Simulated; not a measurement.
# What r²SCAN and CCSD(T) cost for C4H7NSSi

C4H7NSSi (SMILES [SiH3]c1[nH]ccc1S) has 14 atoms, and is taken here as neutral and with spin multiplicity 1. A run at the CCSD(T)/def2-SVP level (141 basis functions) took 13 s, on 2 threads of an Intel Xeon 6975P-C (Granite Rapids).

Neighbour distances include: C–S 1.78 Å, Si–C 1.87 Å, C–N 1.37 to 1.38 Å, C–C 1.38 to 1.42 Å. Single points, computed with an electronic-structure code. Each run used 2 threads of an Intel Xeon 6975P-C (Granite Rapids).

| Method | Basis | Energy (hartree) | Correlation energy (hartree) | Wall time | Notes |
| --- | --- | --- | --- | --- | --- |
| MP2 | def2-TZVPP (337 functions) | −897.68690 | −1.14583 | 9.6 s | 15 frozen orbitals |
| CCSD(T) | def2-SVP (141 functions) | −897.09209 | −1.02145 | 13 s | 15 frozen orbitals |

No cost ratio is given, since the runs differ in settings.

Another geometry was used too. Neighbour distances include: C–S 1.76 Å, Si–C 1.87 Å, C–N 1.35 to 1.37 Å, C–C 1.37 to 1.41 Å. Single point, computed with an electronic-structure code. Settings: def2-SVP (141 functions); no search from other starts. r²SCAN-D4 took 1.9 s on 2 threads of an Intel Xeon 6975P-C (Granite Rapids). Result: energy −898.51607 hartree, HOMO–LUMO gap 4.57 eV.

The CCSD(T)/def2-SVP run was launched with `dft run input.yaml --threads 2 --pin off --max-ram 5220MiB --events-out events.jsonl --progress --plain --runs-dir runs`.

Each time is the wall time of a single run on a host shared with other jobs, which makes it rough. The times of the program are those of a development build of December 2026. Unless noted, its times include a search for a lower state from other starts. Results belong to these settings; their convergence is not shown here.
